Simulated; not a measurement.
# How long does CCSD(T) take for CH7AlO3?

CH7AlO3 has 12 atoms, and is taken here as neutral and with spin multiplicity 1. A run at the CCSD(T)/def2-TZVPP level (264 basis functions) finished in 59 s, on 8 threads of an Intel Xeon Platinum 8259CL (Cascade Lake). Every run below took under a minute.

Neighbour distances include: Al–O 1.69 to 1.82 Å, C–O 1.42 Å, Al–H 1.77 to 1.79 Å, O–H 0.95 Å. The geometry comes from a search for a transition state. Single points, run with an electronic-structure code. Each run used 8 threads of an Intel Xeon Platinum 8259CL (Cascade Lake).

| Method | Basis | Energy (hartree) | Correlation energy (hartree) | HOMO–LUMO gap (eV) | Wall time | Notes |
| --- | --- | --- | --- | --- | --- | --- |
| LDA | def2-TZVPP (264 functions) | −507.58480 | – | – | 0.80 s |  |
| PBE-D4 | def2-TZVPP (264 functions) | −510.21731 | – | – | 1.1 s |  |
| B97M-V | def2-TZVPP (264 functions) | −510.51862 | – | – | 4.1 s |  |
| r²SCAN-D4 | def2-TZVPP (264 functions) | −510.49124 | – | – | 2.0 s |  |
| HF | STO-3G (36 functions) | −502.00742 | – | – | 0.15 s |  |
| B3LYP-D4 | def2-TZVPP (264 functions) | −510.69155 | – | – | 1.6 s |  |
| PBE0-D4 | def2-TZVPP (264 functions) | −510.24380 | – | 8.36 | 1.7 s |  |
| ωB97M-V | def2-TZVPP (264 functions) | −510.53204 | – | – | 4.1 s |  |
| PBE-QIDH | def2-TZVPP (264 functions) | −510.11931 | – | – | 3.1 s | 9 frozen orbitals |
| MP2 | def2-QZVPP (508 functions) | −509.78173 | −1.09607 | – | 12 s | 9 frozen orbitals |
| RPA@PBE | def2-TZVPP (264 functions) | −510.20565 | −1.60325 | – | 3.5 s | 9 frozen orbitals |
| CCSD(T) | def2-TZVPP (264 functions) | −509.74347 | −1.07921 | – | 59 s | 9 frozen orbitals |

With matching settings and hardware, PBE-QIDH/def2-TZVPP took about 2.7 times as long as PBE-D4/def2-TZVPP, RPA@PBE/def2-TZVPP about 3.1 times and CCSD(T)/def2-TZVPP about 51 times. No ratio to PBE-D4/def2-TZVPP is drawn for MP2/def2-QZVPP, since the runs differ in settings.

The CCSD(T)/def2-TZVPP run was launched with `dft run in.yaml --threads 8 --pin off --events-out ev --progress --plain --max-ram 19148MiB`.

Each time is the wall time of a single run on a host shared with other jobs, which makes it rough. The program was a development build of December 2026, and later builds may differ in speed. Unless noted, its times include a search for a lower state from other starts. Results belong to these settings; their convergence is not shown here.
